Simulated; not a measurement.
What PBE and CCSDT(Q) cost for ZrN3

ZrN3 has 4 atoms, and is taken here with a charge of +1 and with spin multiplicity 7, which need not be its ground state. A run at the CCSDT(Q)/def2-SVP level (73 basis functions) took 61 s, on one NVIDIA H100 GPU and 2 threads of an AMD EPYC 7R13 (Zen 3). Every run below took under five minutes.

Neighbour distances: Zr–N 1.82 to 2.06 Å. Single points, computed with an electronic-structure code. Settings: def2-SVP (73 functions); unrestricted; core potential.

Method    Energy (hartree)  Correlation energy (hartree)  Wall time  Hardware                                            Notes
PBE       −210.37573        –                             18 s       1 thread, AMD EPYC 7R13 (Zen 3)
r²SCAN    −210.48717        –                             38 s       1 thread, AMD EPYC 7R13 (Zen 3)                     also forces
HF        −209.26166        –                             15 s       1 thread, AMD EPYC 7R13 (Zen 3)
B3LYP     −210.54680        –                             6.5 s      1 thread, AMD EPYC 7R13 (Zen 3)
PBE0      −210.33210        –                             9.5 s      1 thread, AMD EPYC 7R13 (Zen 3)                     also forces
r²SCAN0   −210.41368        –                             16 s       1 thread, AMD EPYC 7R13 (Zen 3)
B2PLYP    −210.21808        –                             24 s       1 thread, AMD EPYC 7R13 (Zen 3)                     7 frozen orbitals
RPA@PBE   −209.92369        −0.79549                      21 s       1 thread, AMD EPYC 7R13 (Zen 3)                     7 frozen orbitals
CCSDT(Q)  −209.71989        −0.45823                      61 s       1 × NVIDIA H100 + 2 threads, AMD EPYC 7R13 (Zen 3)  7 frozen orbitals

No ratio to PBE is drawn for the higher levels, because of different hardware or settings or searches for a lower state. ⟨S²⟩ of the unrestricted determinant reaches 13.08, against 12.00 for a pure spin state. The T1 diagnostic reaches 0.100, so coupled cluster is less dependable here than usual.

The CCSDT(Q) run was launched with:
    dft run in.yaml --threads 2 --pin off --events-out ev --progress --plain --max-ram 24576MiB --backend cuda --devices 0, --max-vram 18GiB

Each time is the wall time of a single run on a host shared with other jobs, which makes it rough. Other jobs may have used the GPU too. The times of the program are those of a development build of December 2026. Unless noted, its times include a search for a lower state from other starts. The results hold for the settings shown, and need not be converged.
